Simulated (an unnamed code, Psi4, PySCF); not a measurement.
# The cost of calculations on Li2

Li2 (SMILES [Li][Li]) has 2 atoms, and is taken here as neutral and with spin multiplicity 1. A run at the CCSD(T)/aug-cc-pVTZ level (92 basis functions) finished in 6.0 s in the unnamed code, on 1 thread of an Arm Neoverse V1.

Neighbour distances: Li–Li 2.67 Å. Single points, computed with the unnamed code. Hardware for each run: 1 thread of an Arm Neoverse V1.

| Method | Basis | Energy (hartree) | Correlation energy (hartree) | HOMO–LUMO gap (eV) | Wall time | Notes |
| --- | --- | --- | --- | --- | --- | --- |
| SVWN5 | aug-cc-pVTZ (92 functions) | −14.72431 | – | 1.42 | 2.1 s |  |
| revPBE | aug-cc-pVTZ (92 functions) | −15.00273 | – | 1.44 | 3.3 s |  |
| r²SCAN | aug-cc-pVTZ (92 functions) | −14.98755 | – | 1.70 | 6.6 s |  |
| HF | aug-cc-pVTZ (92 functions) | −14.87139 | – | 5.03 | 0.89 s |  |
| B3LYP | aug-cc-pVTZ (92 functions) | −15.01741 | – | 2.22 | 4.5 s |  |
| HSE06 | aug-cc-pVTZ (92 functions) | −14.96173 | – | 1.80 | 3.9 s |  |
| PBE0 | aug-cc-pVTZ (92 functions) | −14.96401 | – | 2.47 | 3.6 s |  |
| PBE-QIDH | aug-cc-pVTZ (92 functions) | −14.95856 | – | – | 5.1 s | no frozen orbitals |
| MP2 | aug-cc-pVTZ (92 functions) | −14.91714 | −0.04574 | – | 1.4 s | no frozen orbitals |
| RPA@PBE | aug-cc-pVTZ (92 functions) | −14.98916 | −0.12085 | – | 5.7 s | no frozen orbitals |
| SC-NEVPT2(2,2) | x2c-SVPall (18 functions) | −14.87778 | – | – | 0.16 s |  |
| CCSD(T) | aug-cc-pVTZ (92 functions) | −14.93201 | −0.06062 | – | 6.0 s | no frozen orbitals |
| CCSDT | def2-SVP (18 functions) | −14.88742 | −0.03212 | – | 0.34 s | no frozen orbitals |
| CCSDT(Q) | def2-SVP (18 functions) | −14.88742 | −0.03212 | – | 0.40 s | no frozen orbitals |
| CCSDTQ | 3-21G (18 functions) | −14.79665 | −0.02801 | – | 2.2 s | no frozen orbitals |
| full CI | 3-21G (18 functions) | −14.79665 | – | – | 1.3 s | no frozen orbitals |

On like hardware and at like settings, PBE-QIDH/aug-cc-pVTZ took about 2.5 times as long as SVWN5/aug-cc-pVTZ, MP2/aug-cc-pVTZ about 0.65 times and RPA@PBE/aug-cc-pVTZ about 2.8 times. A ratio under one can come from fewer iterations or a quieter host. No ratio to SVWN5/aug-cc-pVTZ is drawn for some of the others, since the runs differ in settings. MP2/aug-cc-pVTZ gives 75 % of the correlation energy of CCSD(T)/aug-cc-pVTZ.

The geometry is the same as above. Single points, run with Psi4 1.11. Settings: aug-cc-pVTZ (92 functions). Each one ran with 1 thread of an Intel Xeon at 2.5 GHz (Skylake/Cascade Lake).

| Method | Energy (hartree) | Correlation energy (hartree) | HOMO–LUMO gap (eV) | Notes |
| --- | --- | --- | --- | --- |
| BLYP | −14.99545 | – | 1.37 | also forces |
| TPSS | −15.01346 | – | 1.59 | also forces |
| HF | −14.87139 | – | 5.03 |  |
| CAM-B3LYP | −14.97462 | – | 3.95 | also forces |
| B2PLYP | −14.97908 | – | – | no frozen orbitals; density fitting for correlation |
| MP2 | −14.91714 | −0.04574 | – | no frozen orbitals |
| MP3 | −14.92615 | −0.05476 | – | no frozen orbitals |
| CCSD(T) | −14.93201 | −0.06062 | – | no frozen orbitals |

MP2 gives 75 % of the correlation energy of CCSD(T).

Neighbour distances at the start: Li–Li 2.74 Å. Geometry optimisations, run with the unnamed code.

| Method | Basis | Energy (hartree) | Correlation energy (hartree) | Wall time | Hardware | Notes |
| --- | --- | --- | --- | --- | --- | --- |
| B2PLYP | def2-TZVPP | −14.98918 | – | 5.9 s | 1 thread, Arm Neoverse N1 | no frozen orbitals |
| MP2 | def2-TZVPP | −14.95212 | −0.08085 | 0.82 s | 1 thread, Arm Neoverse N1 | no frozen orbitals |
| CCSD(T) | cc-pV(T+d)Z | −14.93126 | −0.05996 | 4.2 s | 2 threads, Arm Neoverse V1 | no frozen orbitals |

No ratio to B2PLYP/def2-TZVPP is drawn for MP2/def2-TZVPP or CCSD(T)/cc-pV(T+d)Z, since the runs differ in hardware or settings.

Neighbour distances: Li–Li 2.67 Å. Single points, computed with PySCF 2.14.0. Settings: 6-31G (18 functions). Hardware for each run: 1 thread of an Arm Neoverse V2.

| Method | Energy (hartree) | Correlation energy (hartree) | HOMO–LUMO gap (eV) |
| --- | --- | --- | --- |
| PBE | −14.95052 | – | 1.47 |
| r²SCAN | −14.98280 | – | 1.69 |
| PBE0 | −14.96019 | – | 2.52 |
| B2PLYP | −14.96587 | – | – |
| MP2 | −14.88205 | −0.01634 | – |
| CISD | −14.89345 | −0.02774 | – |
| CCSD(T) | −14.89352 | −0.02781 | – |
| CCSDT | −14.89353 | −0.02781 | – |

No ratio to PBE is drawn for the higher levels, because of a very short run.

The CCSD(T)/aug-cc-pVTZ (unnamed code) run was launched with `dft run job.yaml --threads 1 --pin off --max-ram 3480MiB --events-out events.jsonl --progress --plain --runs-dir runs`.

Times are wall-clock times, each measured once on a host shared with other jobs, which makes it rough. The unnamed code was a development build of December 2026, and later builds may differ in speed. Unless noted, its times include a search for a lower state from other starts. Results belong to these settings; their convergence is not shown here.
